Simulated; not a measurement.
# The cost of calculations on MoSClF3

MoSClF3 (SMILES [F][Mo]([F])([F])(=[S])[Cl]) has 6 atoms, and is taken here as neutral and with spin multiplicity 1. A run at the CCSD(T)/def2-TZVPP level (233 basis functions) took 2.9 min, on 4 threads of an Intel Xeon Platinum 8488C (Sapphire Rapids). Every run below took under five minutes.

Neighbour distances: Mo–Cl 2.26 Å, Mo–S 2.06 Å, Mo–F 1.84 Å. Single points, computed with an electronic-structure code. Settings: core potential. Hardware for each run: 4 threads of an Intel Xeon Platinum 8488C (Sapphire Rapids).

| Method | Basis | Energy (hartree) | Correlation energy (hartree) | HOMO–LUMO gap (eV) | Dipole (D) | Wall time | Notes |
| --- | --- | --- | --- | --- | --- | --- | --- |
| LDA | def2-TZVPP (233 functions) | −1221.69822 | – | 2.65 | – | 1.1 s |  |
| revPBE-D4 | def2-TZVPP (233 functions) | −1226.35440 | – | 2.72 | – | 1.9 s |  |
| B97M-V | def2-TZVPP (233 functions) | −1226.20440 | – | 3.05 | – | 5.5 s |  |
| r²SCAN-D4 | def2-TZVPP (233 functions) | −1226.40188 | – | 2.98 | 1.37 | 3.6 s | also forces |
| HSE06-D4 | def2-TZVPP (233 functions) | −1225.89843 | – | 3.91 | – | 3.0 s |  |
| PBE0-D4 | def2-TZVPP (233 functions) | −1225.92541 | – | 4.68 | – | 2.8 s |  |
| r²SCANh-D4 | def2-TZVPP (233 functions) | −1226.34379 | – | 3.74 | – | 4.5 s |  |
| B2PLYP | def2-TZVPP (233 functions) | −1226.02731 | – | – | – | 6.0 s | 13 frozen orbitals |
| MP2 | def2-QZVPP (392 functions) | −1225.08973 | −1.89275 | – | – | 16 s | 13 frozen orbitals |
| RPA@PBE | def2-TZVPP (233 functions) | −1225.54658 | −2.51497 | – | – | 5.0 s | 13 frozen orbitals |
| CCSD(T) | def2-TZVPP (233 functions) | −1224.92326 | −1.77067 | – | – | 2.9 min | 13 frozen orbitals |

With matching settings and hardware, B2PLYP/def2-TZVPP took about 5.2 times as long as LDA/def2-TZVPP, RPA@PBE/def2-TZVPP about 4.4 times and CCSD(T)/def2-TZVPP about 150 times. No ratio to LDA/def2-TZVPP is drawn for r²SCAN-D4/def2-TZVPP or MP2/def2-QZVPP, since the runs differ in settings.

The CCSD(T)/def2-TZVPP run was launched with `dft run in.yaml --threads 4 --pin off --events-out ev --progress --plain --max-ram 10444MiB`.

Times are wall-clock times, each measured once on a host shared with other jobs, which makes it rough. The program was a development build of December 2026, and later builds may differ in speed. Unless noted, its times include a search for a lower state from other starts. Results belong to these settings; their convergence is not shown here.
